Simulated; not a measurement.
# What PBE and CCSD(T) cost for B2H2Se

B2H2Se (SMILES BB=[Se]) has 5 atoms, and is taken here as neutral and with spin multiplicity 1. A run at the CCSD(T)/def2-TZVPP level (138 basis functions) needed 20 s, on 2 threads of an Arm Neoverse V1.

Neighbour distances: B–Se 1.74 Å, B–B 1.65 Å, B–H 1.19 Å. Single points, computed with an electronic-structure code. Settings: def2-TZVPP (138 functions). Each one ran with 2 threads of an Arm Neoverse V1.

| Method | Energy (hartree) | Correlation energy (hartree) | HOMO–LUMO gap (eV) | Wall time | Notes |
| --- | --- | --- | --- | --- | --- |
| PBE-D4 | −2451.99898 | – | – | 1.5 s |  |
| r²SCAN-D4 | −2452.39745 | – | – | 3.0 s |  |
| B3LYP-D4 | −2452.49867 | – | – | 2.0 s |  |
| PBE0-D4 | −2452.08621 | – | 4.36 | 1.8 s |  |
| ωB97M-V | −2452.27975 | – | – | 7.0 s |  |
| CCSD(T) | −2450.87185 | −0.49562 | – | 20 s | 11 frozen orbitals |

With matching settings and hardware, r²SCAN-D4 took about 2.0 times as long as PBE-D4, ωB97M-V about 4.7 times and CCSD(T) about 13 times.

The CCSD(T) run was launched with `dft run in.yaml --threads 2 --pin off --events-out ev --progress --plain --max-ram 4352MiB`.

Each time is the wall time of a single run on a shared host, where other jobs can slow it. The program was a development build of December 2026, and later builds may differ in speed. Unless noted, its times include a search for a lower state from other starts. Results belong to these settings; their convergence is not shown here.
